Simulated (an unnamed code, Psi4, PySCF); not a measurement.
CHBrCl2 at 18 levels of theory: results, times and hardware

CHBrCl2 (SMILES ClC(Cl)Br) has 5 atoms, and is taken here as neutral and with spin multiplicity 1. A run at the CCSD(T)/def2-TZVPP level (177 basis functions) needed 15 s in the unnamed code, on 4 threads of an Arm Neoverse V1.

Neighbour distances: C–Br 1.93 Å, C–Cl 1.75 Å, C–H 1.08 Å. Single points, run with the unnamed code. Hardware for each run: 4 threads of an Arm Neoverse V1.

Method      Basis                       Energy (hartree)  Correlation energy (hartree)  HOMO–LUMO gap (eV)  Dipole (D)  Wall time  Notes
BLYP-D4     def2-TZVPP (177 functions)  −3533.30873       –                             4.75                –           1.3 s
revPBE-D4   def2-TZVPP (177 functions)  −3532.91190       –                             4.85                –           1.4 s
B97M-V      def2-TZVPP (177 functions)  −3532.58957       –                             5.49                –           6.5 s
r²SCAN-D4   def2-TZVPP (177 functions)  −3533.19559       –                             5.28                1.03        3.6 s      also forces
HSE06-D4    def2-TZVPP (177 functions)  −3532.63973       –                             6.39                –           2.4 s
PBE0-D4     def2-TZVPP (177 functions)  −3532.65288       –                             7.18                –           2.2 s
r²SCANh-D4  def2-TZVPP (177 functions)  −3533.18953       –                             6.15                –           3.9 s
B2PLYP      def2-TZVPP (177 functions)  −3532.61462       –                             –                   –           3.4 s      20 frozen orbitals
MP2         def2-QZVPP (316 functions)  −3531.15380       −1.19584                      –                   –           9.5 s      20 frozen orbitals
RPA@PBE     def2-TZVPP (177 functions)  −3531.12501       −1.29551                      –                   –           2.4 s      20 frozen orbitals
CCSD(T)     def2-TZVPP (177 functions)  −3530.78117       −0.89984                      –                   –           15 s       20 frozen orbitals

At the same numerical settings on the same kind of machine, B2PLYP/def2-TZVPP took about 2.6 times as long as BLYP-D4/def2-TZVPP, RPA@PBE/def2-TZVPP about 1.9 times and CCSD(T)/def2-TZVPP about 12 times. No ratio to BLYP-D4/def2-TZVPP is drawn for r²SCAN-D4/def2-TZVPP or MP2/def2-QZVPP, since the runs differ in settings.

Neighbour distances: C–Br 1.93 Å, C–Cl 1.75 Å, C–H 1.08 Å. Single points, computed with Psi4 1.11. Settings: 6-31G* (84 functions). Each run used 1 thread of an Intel Xeon at 2.5 GHz (Skylake/Cascade Lake).

Method   Energy (hartree)  Correlation energy (hartree)  HOMO–LUMO gap (eV)  Dipole (D)  Notes
PBE      −3532.08599       –                             4.78                1.16        also forces
r²SCAN   −3532.79270       –                             5.24                1.21        also forces
HF       −3529.48416       –                             14.17               1.28        also forces
HSE06    −3532.27300       –                             6.34                1.19        also forces
B2PLYP   −3532.15935       –                             –                   –           20 frozen orbitals; density fitting for correlation
MP2      −3530.12689       −0.64273                      –                   –           20 frozen orbitals
MP3      −3530.14765       −0.66349                      –                   –           20 frozen orbitals
CCSD(T)  −3530.17247       −0.68832                      –                   –           20 frozen orbitals

MP2 gives 93 % of the correlation energy of CCSD(T).

Neighbour distances at the start: C–Br 1.94 Å, C–Cl 1.77 Å, C–H 1.09 Å. Geometry optimisations, run with the unnamed code. Settings: def2-TZVPP (177 functions). Each one ran with 4 threads of an Intel Xeon Platinum 8259CL (Cascade Lake).

Method  Energy (hartree)  Correlation energy (hartree)  Dipole (D)  Wall time  Notes
PBE     −3532.48631       –                             0.99        17 s
r²SCAN  −3533.19451       –                             1.05        31 s
PBE0    −3532.64781       –                             1.02        20 s
MP2     −3530.70852       −0.82714                      –           45 s       20 frozen orbitals

No ratio to PBE is drawn for r²SCAN, PBE0 or MP2, because of possibly different numbers of steps.

Neighbour distances: C–Br 1.93 Å, C–Cl 1.75 Å, C–H 1.08 Å. Single points, run with PySCF 2.14.0.

Method   Basis                  Energy (hartree)  Correlation energy (hartree)  HOMO–LUMO gap (eV)  Dipole (D)  Hardware                         Notes
PBE      6-31G* (84 functions)  −3532.08600       –                             4.78                1.16        1 thread, Arm Neoverse V1
r²SCAN   6-31G* (84 functions)  −3532.79266       –                             5.24                1.21        1 thread, Arm Neoverse V1
HF       3-21G (59 functions)   −3512.83426       –                             14.25               1.58        1 thread, Arm Neoverse V1
B3LYP    6-31G* (84 functions)  −3532.94706       –                             6.61                1.18        1 thread, Arm Neoverse V1
B2PLYP   6-31G* (84 functions)  −3532.15871       –                             –                   –           1 thread, Arm Neoverse V1        20 frozen orbitals
MP2      3-21G (59 functions)   −3513.05686       −0.22261                      –                   –           1 thread, Intel Xeon at 2.7 GHz  20 frozen orbitals; also forces
CCSD(T)  6-31G* (84 functions)  −3530.17247       −0.68832                      –                   –           1 thread, Arm Neoverse V1        20 frozen orbitals

The CCSD(T)/def2-TZVPP run was launched with:
    dft run in.yaml --threads 4 --pin off --events-out ev --progress --plain --max-ram 10444MiB

Each time is the wall time of a single run on a shared host, where other jobs can slow it. The times of the unnamed code are those of a development build of December 2026. Unless noted, its times include a search for a lower state from other starts. The results hold for the settings shown, and need not be converged.
